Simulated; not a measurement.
C2H3BOSe at 8 levels of theory: results, times and hardware

C2H3BOSe (SMILES C=C1OB1[SeH]) has 8 atoms, and is taken here as neutral and with spin multiplicity 1. A run at the CCSD(T)/def2-TZVPP level (214 basis functions) took 2.3 min, on 4 threads of an Arm Neoverse V1. Every run below took under five minutes.

Neighbour distances include: B–Se 1.90 Å, C–O 1.44 Å, B–O 1.36 Å, C–C 1.31 Å. Single points, computed with an electronic-structure code. Each one ran with 4 threads of an Arm Neoverse V1.

Method     Basis                       Energy (hartree)  Correlation energy (hartree)  HOMO–LUMO gap (eV)  Dipole (D)  Wall time  Notes
PBE-D4     def2-TZVPP (214 functions)  −2579.13284       –                             4.20                0.97        2.2 s      also forces
r²SCAN-D4  def2-TZVPP (214 functions)  −2579.59497       –                             4.62                0.93        4.7 s      also forces
B3LYP-D4   def2-TZVPP (214 functions)  −2579.75318       –                             5.88                1.01        4.1 s      also forces
PBE0-D4    def2-TZVPP (214 functions)  −2579.21352       –                             6.31                –           2.9 s
ωB97X-V    def2-TZVPP (214 functions)  −2579.42414       –                             10.88               –           7.5 s
B2PLYP     def2-TZVPP (214 functions)  −2579.18159       –                             –                   –           5.5 s      13 frozen orbitals
MP2        def2-QZVPP (407 functions)  −2578.23797       −1.25896                      –                   –           20 s       13 frozen orbitals
CCSD(T)    def2-TZVPP (214 functions)  −2577.89782       −0.97365                      –                   –           2.3 min    13 frozen orbitals

At the same numerical settings on the same kind of machine, r²SCAN-D4/def2-TZVPP took about 2.1 times as long as PBE-D4/def2-TZVPP, and B3LYP-D4/def2-TZVPP about 1.8 times. No ratio to PBE-D4/def2-TZVPP is drawn for the other higher levels, since the runs differ in settings.

The CCSD(T)/def2-TZVPP run was launched with:
    dft run in.yaml --threads 4 --pin off --events-out ev --progress --plain --max-ram 10444MiB

Times are wall-clock times, each measured once on a host shared with other jobs, which makes it rough. The program was a development build of December 2026, and later builds may differ in speed. Unless noted, its times include a search for a lower state from other starts. Results belong to these settings; their convergence is not shown here.
